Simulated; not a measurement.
The cost of calculations on C2H2FSn

C2H2FSn has 6 atoms, and is taken here with a charge of +1 and with spin multiplicity 1. A run at the CCSD/def2-SVPD level (111 basis functions) needed 47 s, on 1 thread of an Arm Neoverse V2. Every run below took under a minute.

Neighbour distances include: Sn–F 1.93 Å, Sn–C 2.08 Å, C–C 1.21 Å, Sn–H 1.73 Å. Single points, run with an electronic-structure code. Settings: def2-SVPD (111 functions); core potential. Each run used 1 thread of an Arm Neoverse V2.

Method  Energy (hartree)  Correlation energy (hartree)  HOMO–LUMO gap (eV)  Wall time  Notes
PBE     −390.82243        –                             1.32                8.1 s
SVWN5   −389.32826        –                             1.31                6.0 s
r²SCAN  −390.99896        –                             1.57                16 s
HF      −389.15771        –                             8.49                4.8 s
B3LYP   −391.08572        –                             2.65                11 s
PBE0    −390.82157        –                             3.11                10 s
MP2     −389.71896        −0.56124                      –                   6.0 s      7 frozen orbitals
CCSD    −389.73773        −0.58002                      –                   47 s       7 frozen orbitals

On like hardware and at like settings, PBE0 took about 0.65 times as long as r²SCAN, and MP2 about 0.38 times. A ratio under one can come from fewer iterations or a quieter host. No ratio to r²SCAN is drawn for CCSD, since the runs differ in settings. MP2 gives 97 % of the correlation energy of CCSD.

The CCSD run was launched with:
    dft run molecule.yaml --threads 1 --pin off --max-ram 2610MiB --events-out events.jsonl --progress --plain --runs-dir runs

Each time is the wall time of a single run on a shared host, where other jobs can slow it. The times of the program are those of a development build of December 2026. Unless noted, its times include a search for a lower state from other starts. The results hold for the settings shown, and need not be converged.
